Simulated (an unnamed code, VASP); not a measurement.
# The cost of calculations on MnBi4Se7

The system is a crystal of composition MnBi4Se7. A run at the r²SCAN level (12 atoms, 7×7×2 k mesh) finished in 6.2 min in the unnamed code, on 1 thread of an AMD EPYC 7R43 (Zen 3), building on an earlier run.

Cell: 12 atoms, space group C2/m, edges of 4.135, 7.036 and 12.322 Å, angles of 75.9°, 90° and 107.1°, 27.61 Å³ per atom. Single point with forces and stress, run with VASP 6.6.1. Settings: plane waves to 500 eV with PAW (Bi_d, Mn_pv, Se); a 6×6×2 k mesh; no spin polarisation; PBE. Result: no gap, pressure 0.0 GPa, largest force 1.285 eV/Å.

The forces show that the atoms are well away from equilibrium.

Another cell: 12 atoms, space group C2/m, edges of 4.175, 7.105 and 12.441 Å, angles of 75.9°, 90° and 107.1°, 28.42 Å³ per atom. Single point with forces, stress, bands on a path, DOS, populations and fields on a grid, computed with the unnamed code. Settings: plane waves to 500 eV with PAW; a 7×7×2 k mesh; no spin polarisation; started from an earlier run. r²SCAN took 6.2 min on 1 thread of an AMD EPYC 7R43 (Zen 3). Result: no gap, pressure −2.8 GPa, largest force 1.015 eV/Å.

The forces show that the atoms are well away from equilibrium.

The r²SCAN run was launched with `dft run input.yaml --threads 1 --pin off --max-ram 2560MiB --backend cpu --events-out ev --progress --plain --runs-dir out`.

Times are wall-clock times, each measured once on a host shared with other jobs, which makes it rough. The unnamed code was a development build of December 2026, and later builds may differ in speed. The results hold for the settings shown, and need not be converged.
